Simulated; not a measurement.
# What PBE and CCSD(T) cost for C2H5BN

C2H5BN (SMILES BC=N[CH2-]) has 9 atoms, and is taken here with a charge of −1 and with spin multiplicity 1. A run at the CCSD(T)/def2-TZVPPD level (233 basis functions) finished in 10 min, on 2 threads of an Arm Neoverse V1.

Neighbour distances: C–N 1.28 to 1.37 Å, B–C 1.46 Å, C–H 1.09 to 1.11 Å, B–H 1.21 to 1.22 Å. Single points, run with an electronic-structure code. Settings: def2-TZVPPD (233 functions). Each run used 2 threads of an Arm Neoverse V1.

| Method | Energy (hartree) | Correlation energy (hartree) | HOMO–LUMO gap (eV) | Wall time | Notes |
| --- | --- | --- | --- | --- | --- |
| PBE-D4 | −158.65543 | – | – | 3.0 s |  |
| r²SCAN-D4 | −158.76427 | – | – | 5.5 s |  |
| B3LYP-D4 | −158.88719 | – | – | 4.2 s |  |
| PBE0-D4 | −158.66452 | – | 4.14 | 3.7 s |  |
| ωB97M-V | −158.78136 | – | – | 13 s |  |
| CCSD(T) | −158.50685 | −0.72527 | – | 10 min | 4 frozen orbitals |

At the same numerical settings on the same kind of machine, r²SCAN-D4 took about 1.8 times as long as PBE-D4, ωB97M-V about 4.2 times and CCSD(T) about 200 times.

The CCSD(T) run was launched with `dft run in.yaml --threads 2 --pin off --events-out ev --progress --plain --max-ram 4352MiB`.

Each time is the wall time of a single run on a host shared with other jobs, which makes it rough. The program was a development build of December 2026, and later builds may differ in speed. Unless noted, its times include a search for a lower state from other starts. The results hold for the settings shown, and need not be converged.
